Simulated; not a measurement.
# C3H2BrCl3 at 2 levels of theory: results, times and hardware

C3H2BrCl3 (SMILES ClCC(Br)=C(Cl)Cl) has 9 atoms, and is taken here as neutral and with spin multiplicity 3, which need not be its ground state. A run at the PBE0/def2-SVPD level (198 basis functions) took 12 s, on 4 threads of an Arm Neoverse V1. Every run below took under a minute.

Neighbour distances: C–Br 1.89 Å, C–Cl 1.72 to 1.81 Å, C–C 1.36 to 1.49 Å, C–H 1.10 to 1.11 Å. Single point, run with an electronic-structure code. Settings: def2-SVPD (198 functions); unrestricted. PBE0 took 12 s on 4 threads of an Arm Neoverse V1. Result: energy −4068.43806 hartree.

Another geometry was used too. Neighbour distances: C–Br 1.89 Å, C–Cl 1.71 to 1.80 Å, C–C 1.34 to 1.49 Å, C–H 1.09 Å. Single point, computed with an electronic-structure code. Settings: def2-SVP (138 functions); unrestricted; no search from other starts. r²SCAN-D4 took 4.5 s on 4 threads of an Arm Neoverse V1. Result: energy −4069.13481 hartree.

The PBE0/def2-SVPD run was launched with `dft run input.yaml --threads 4 --pin off --max-ram 7830MiB --events-out events.jsonl --progress --plain --runs-dir runs`.

Each time is the wall time of a single run on a host shared with other jobs, which makes it rough. The times of the program are those of a development build of December 2026. Unless noted, its times include a search for a lower state from other starts. The results hold for the settings shown, and need not be converged.
